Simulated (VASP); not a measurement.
# How long does r²SCAN take for Fe3Au?

The system is a crystal of composition Fe3Au. A run at the r²SCAN level (4 atoms, 2×1×4 k mesh) needed 3.1 min in VASP, with 1 MPI rank on an AMD EPYC 7R13 (Zen 3). Every run below took under five minutes.

Cell: 4 atoms, space group I4/mmm, edges of 4.679 Å, angles of 132.7°, 132.7° and 69.1°, 13.57 Å³ per atom. Single points with forces, stress and populations, run with VASP 6.6.1. Settings: spin-polarised. Hardware for each run: 1 MPI rank on an AMD EPYC 7R13 (Zen 3).

| Method | Basis | k mesh | Gap (eV) | Pressure (GPa) | Largest force (eV/Å) | Net moment (μB) | Wall time | Notes |
| --- | --- | --- | --- | --- | --- | --- | --- | --- |
| LDA | PAW (Au, Fe), 600 eV | 2×2×2 | none | −13.9 | 0.000 | 8.75 | 23 s |  |
| PBE | PAW (Au, Fe), 600 eV | 2×2×2 | none | 0.0 | 0.000 | 8.75 | 32 s |  |
| r²SCAN | PAW (Au, Fe), 660 eV | 2×1×4 | none | −6.3 | 0.571 | 8.24 | 3.1 min | symmetry off |

No ratio to PBE is drawn for r²SCAN, since the runs differ in settings. The time of r²SCAN includes a first step with PBE, which took 42 s.

Each step of the r²SCAN run was launched with `mpirun -np 1 vasp_std > vasp.out`.

Each time is the wall time of a single run on a shared host, where other jobs can slow it. The 2×1×4 and 2×2×2 meshes are coarse, and a denser one would cost more. The results hold for the settings shown, and need not be converged.
